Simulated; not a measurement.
# C20H12ClN4Rh: results and run times by method

C20H12ClN4Rh has 38 atoms, and is taken here with a charge of +1 and with spin multiplicity 2. A run at the B3LYP-D4/def2-TZVP level (893 basis functions) finished in 13 s, on one NVIDIA H100 GPU and 2 threads of an AMD EPYC 7R13 (Zen 3), building on an earlier run. Every run below took under a minute.

Neighbour distances include: Rh–Cl 2.27 Å, Rh–N 2.03 Å, C–N 1.38 Å, C–C 1.37 to 1.44 Å. Single points, computed with an electronic-structure code. Settings: def2-TZVP (893 functions); unrestricted; no search from other starts; density fitting; core potential. Hardware for each run: one NVIDIA H100 GPU and 2 threads of an AMD EPYC 7R13 (Zen 3).
- PBE-D4 (started from an earlier run): 26 s; energy −1558.10279 hartree
- revPBE-D4 (started from an earlier run): 32 s; energy −1559.30687 hartree
- r²SCAN-D4 (started from an earlier run): 21 s; energy −1558.89344 hartree
- B3LYP-D4 (started from an earlier run): 13 s; energy −1559.53061 hartree
- PBE0-D4: 16 s; energy −1558.11819 hartree
- r²SCAN0-D4 (started from an earlier run): 20 s; energy −1558.68329 hartree

No ratio to PBE-D4 is drawn for the higher levels, because of different settings or a start from an earlier run.

The B3LYP-D4 run was launched with `dft run in.yaml --threads 2 --pin off --events-out ev --progress --plain --max-ram 22528MiB --backend cuda --devices 0, --max-vram 18GiB`.

Each time is the wall time of a single run on a shared host, where other jobs can slow it. Other jobs may have used the GPU too. The program was a development build of December 2026, and later builds may differ in speed. Results belong to these settings; their convergence is not shown here.
